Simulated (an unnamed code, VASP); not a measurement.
# What PBE and HSE06 cost for CsNbO3

The system is a crystal of composition CsNbO3. A run at the HSE06 level (5 atoms, 4×4×4 k mesh) took 34 s in the unnamed code, on one NVIDIA H100 GPU and 2 threads of an AMD EPYC 7R13 (Zen 3).

Cell: 5 atoms, space group Pm-3m, edges of 4.121 Å, angles of 90°, 13.99 Å³ per atom. Single points with forces and stress, computed with the unnamed code. Settings: no spin polarisation.

| Method | Basis | k mesh | Gap (eV) | Pressure (GPa) | Wall time | Hardware | Notes |
| --- | --- | --- | --- | --- | --- | --- | --- |
| PBE | PAW, 420 eV | 6×6×6 | 1.38 | 3.1 | 2.5 s | 2 threads, AMD EPYC 7R13 (Zen 3) | also bands on a path |
| r²SCAN | PAW, 500 eV | 4×4×4 | 1.69 | 0.0 | 1.7 s | 4 threads, Arm Neoverse V1 |  |
| HSE06 | PAW, 420 eV | 4×4×4 | 2.46 | −3.0 | 34 s | 1 × NVIDIA H100 + 2 threads, AMD EPYC 7R13 (Zen 3) | also bands on a path and fields on a grid |
| PBE0 | PAW, 420 eV | 4×4×4 | 3.18 | −3.0 | 22 s | 1 × NVIDIA H100 + 2 threads, AMD EPYC 7R13 (Zen 3) | also bands on a path |
| r²SCANh | PAW, 500 eV | 4×4×4 | 2.38 | −1.8 | 70 s | 1 × NVIDIA H100 + 2 threads, AMD EPYC 7R13 (Zen 3) | also bands on a path |

No ratio to PBE is drawn for the higher levels, since the runs differ in hardware and settings.

Starting cell: 5 atoms, space group Pm-3m, edges of 4.146 Å, angles of 90°, 14.25 Å³ per atom. Relaxations of cell and atoms, computed with VASP 6.6.1. Settings: a 6×6×6 k mesh; no spin polarisation. Each one ran with 1 MPI rank on an Intel Xeon Platinum 8488C (Sapphire Rapids).

| Method | Basis | Relaxed volume (Å³/atom) | Gap (eV) |
| --- | --- | --- | --- |
| LDA | PAW (Cs_sv, Nb_sv, O), 600 eV | 13.47 | 1.27 |
| r²SCAN | PAW (Cs_sv, Nb_sv, O), 660 eV | 14.00 | 1.70 |

r²SCAN includes a first relaxation with PBE.

Each step of the r²SCAN (VASP) run was launched with `mpirun -np 1 vasp_std > vasp.out`.

Each time is the wall time of a single run on a shared host, where other jobs can slow it. Other jobs may have used the GPU too. The times of the unnamed code are those of a development build of December 2026. Gaps are read on the k mesh, which can miss the band edges. Results belong to these settings; their convergence is not shown here.
